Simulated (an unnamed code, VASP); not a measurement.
# What PBE and HSE06 cost for LaSc3Tl

The system is a crystal of composition LaSc3Tl. A run at the HSE06 level (5 atoms, 2×2×2 k mesh) finished in 15 min in VASP, with 1 MPI rank on an Intel Xeon Platinum 8375C (Ice Lake).

Starting cell: 5 atoms, space group Pm-3m, edges of 4.911 Å, angles of 90°, 23.69 Å³ per atom. Relaxation of cell and atoms, computed with the unnamed code. Further output: DOS, Bader charges, populations and fields on a grid. Settings: plane waves to 420 eV with PAW; a 7×7×7 k mesh; no spin polarisation; started from an earlier run. PBE result: relaxed volume 32.66 Å³/atom, no gap.

The cell is the same as at the start above. Single point, run with VASP 6.6.1. Settings: plane waves to 400 eV with PAW (La, Sc_sv, Tl_d); a 2×2×2 k mesh; no spin polarisation. HSE06 took 15 min with 1 MPI rank on an Intel Xeon Platinum 8375C (Ice Lake). Result: no gap, pressure 28.8 GPa.

The time of HSE06 includes a first step with PBE, which took 15 s.

Each step of the HSE06 run was launched with `mpirun -np 1 vasp_std > vasp.out`.

Times are wall-clock times, each measured once on a host shared with other jobs, which makes it rough. The unnamed code was a development build of December 2026. The 2×2×2 mesh is coarse, and a denser one would cost more. Results belong to these settings; their convergence is not shown here.
